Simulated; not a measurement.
What PBE and full CI cost for BeAl

BeAl has 2 atoms, and is taken here with a charge of +1 and with spin multiplicity 1. A run at the full CI/aug-cc-pVDZ level (50 basis functions) took 1.7 s, on 1 thread of an Arm Neoverse V2.

Neighbour distances: Be–Al 2.41 Å. Single points, computed with an electronic-structure code.

Method         Basis                       Energy (hartree)  Correlation energy (hartree)  Wall time  Hardware                   Notes
PBE            aug-cc-pVDZ (50 functions)  −256.65268        –                             1.9 s      1 thread, Arm Neoverse V2  unrestricted
r²SCAN         aug-cc-pVDZ (50 functions)  −256.77373        –                             8.5 s      1 thread, Arm Neoverse V2  unrestricted; also forces
HF             aug-cc-pVDZ (50 functions)  −256.25029        –                             0.51 s     1 thread, Arm Neoverse V2  unrestricted
B3LYP          aug-cc-pVDZ (50 functions)  −256.84983        –                             2.3 s      1 thread, Arm Neoverse V2  unrestricted
PBE0           aug-cc-pVDZ (50 functions)  −256.67962        –                             0.48 s     1 thread, Arm Neoverse V2
ωB97M-V        aug-cc-pVDZ (50 functions)  −256.80975        –                             4.8 s      1 thread, Arm Neoverse V2  unrestricted; also forces
B2PLYP         aug-cc-pVDZ (50 functions)  −256.68830        –                             5.5 s      1 thread, Arm Neoverse V2  6 frozen orbitals; unrestricted
MP2            def2-TZVP (56 functions)    −256.29662        −0.04545                      0.66 s     1 thread, Arm Neoverse V2  6 frozen orbitals; unrestricted; also forces
RPA@PBE        aug-cc-pVDZ (50 functions)  −256.39024        −0.15659                      3.1 s      1 thread, Arm Neoverse V2  6 frozen orbitals; unrestricted
MRCISD+Q(2,7)  def2-SVPD (36 functions)    −256.22907        –                             1.4 s      1 thread, Arm Neoverse V2  frozen core
CCSD(T)        aug-cc-pVDZ (50 functions)  −256.33295        −0.09174                      0.87 s     1 thread, Arm Neoverse V2  6 frozen orbitals; also forces
CCSD(T)        def2-QZVPP (106 functions)  −256.34728        −0.09828                      3.7 s      1 thread, Arm Neoverse N1  6 frozen orbitals
BCCD(T)        aug-cc-pVDZ (50 functions)  −256.33294        −0.09173                      0.57 s     1 thread, Arm Neoverse V2  6 frozen orbitals
CCSDT(Q)       aug-cc-pVDZ (50 functions)  −256.33369        −0.09249                      1.7 s      1 thread, Arm Neoverse V2  6 frozen orbitals
CCSDTQ         def2-SVP (27 functions)     −256.22502        −0.08649                      3.3 s      1 thread, Arm Neoverse V2  6 frozen orbitals; no search from other starts; also forces
full CI        aug-cc-pVDZ (50 functions)  −256.33376        –                             1.7 s      1 thread, Arm Neoverse V2  6 frozen orbitals

With matching settings and hardware, full CI/aug-cc-pVDZ took about as long as CCSDT(Q)/aug-cc-pVDZ. ⟨S²⟩ of the unrestricted determinant reaches 0.63, against 0.00 for a pure spin state. CCSDT(Q)/aug-cc-pVDZ lies 0.74 millihartree below CCSD(T)/aug-cc-pVDZ.

The full CI/aug-cc-pVDZ run was launched with:
    dft run in.yaml --threads 1 --pin off --events-out ev --progress --plain --max-ram 2393MiB

Times are wall-clock times, each measured once on a shared host, where other jobs can slow it. The program was a development build of December 2026, and later builds may differ in speed. Unless noted, its times include a search for a lower state from other starts. Results belong to these settings; their convergence is not shown here.
